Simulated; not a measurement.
# CH5NZn: results and run times by method

CH5NZn (SMILES N[CH2][ZnH]) has 8 atoms, and is taken here as neutral and with spin multiplicity 1. A run at the CCSD(T)/def2-TZVPP level (196 basis functions) took 73 s, on 2 threads of an Arm Neoverse V2. Every run below took under five minutes.

Neighbour distances include: Zn–C 1.96 Å, C–N 1.47 Å, Zn–H 1.55 Å, N–H 1.01 Å. Single points, computed with an electronic-structure code. Each run used 2 threads of an Arm Neoverse V2.

| Method | Basis | Energy (hartree) | Correlation energy (hartree) | HOMO–LUMO gap (eV) | Dipole (D) | Wall time | Notes |
| --- | --- | --- | --- | --- | --- | --- | --- |
| LDA | def2-TZVPP (196 functions) | −1871.52591 | – | 3.76 | – | 1.4 s |  |
| revPBE-D4 | def2-TZVPP (196 functions) | −1875.13064 | – | 3.88 | – | 2.2 s |  |
| B97M-V | def2-TZVPP (196 functions) | −1874.89717 | – | 4.30 | – | 11 s |  |
| r²SCAN-D4 | def2-TZVPP (196 functions) | −1875.19092 | – | 4.49 | 1.51 | 5.5 s | also forces |
| HSE06-D4 | def2-TZVPP (196 functions) | −1874.89388 | – | 5.17 | – | 3.5 s |  |
| PBE0-D4 | def2-TZVPP (196 functions) | −1874.90146 | – | 5.93 | – | 3.3 s |  |
| r²SCAN0-D4 | def2-TZVPP (196 functions) | −1875.14057 | – | 6.35 | – | 5.5 s |  |
| B2PLYP | def2-TZVPP (196 functions) | −1874.89759 | – | – | – | 5.0 s | 11 frozen orbitals |
| MP2 | def2-QZVPP (364 functions) | −1874.04418 | −0.97717 | – | – | 20 s | 11 frozen orbitals |
| RPA@PBE | def2-TZVPP (196 functions) | −1874.27596 | −1.31238 | – | – | 5.5 s | 11 frozen orbitals |
| CCSD(T) | def2-TZVPP (196 functions) | −1873.94188 | −0.92106 | – | – | 73 s | 11 frozen orbitals |

On like hardware and at like settings, B2PLYP/def2-TZVPP took about 3.7 times as long as LDA/def2-TZVPP, RPA@PBE/def2-TZVPP about 4.1 times and CCSD(T)/def2-TZVPP about 54 times. No ratio to LDA/def2-TZVPP is drawn for r²SCAN-D4/def2-TZVPP or MP2/def2-QZVPP, since the runs differ in settings.

The CCSD(T)/def2-TZVPP run was launched with `dft run in.yaml --threads 2 --pin off --events-out ev --progress --plain --max-ram 4352MiB`.

Each time is the wall time of a single run on a host shared with other jobs, which makes it rough. The times of the program are those of a development build of December 2026. Unless noted, its times include a search for a lower state from other starts. Results belong to these settings; their convergence is not shown here.
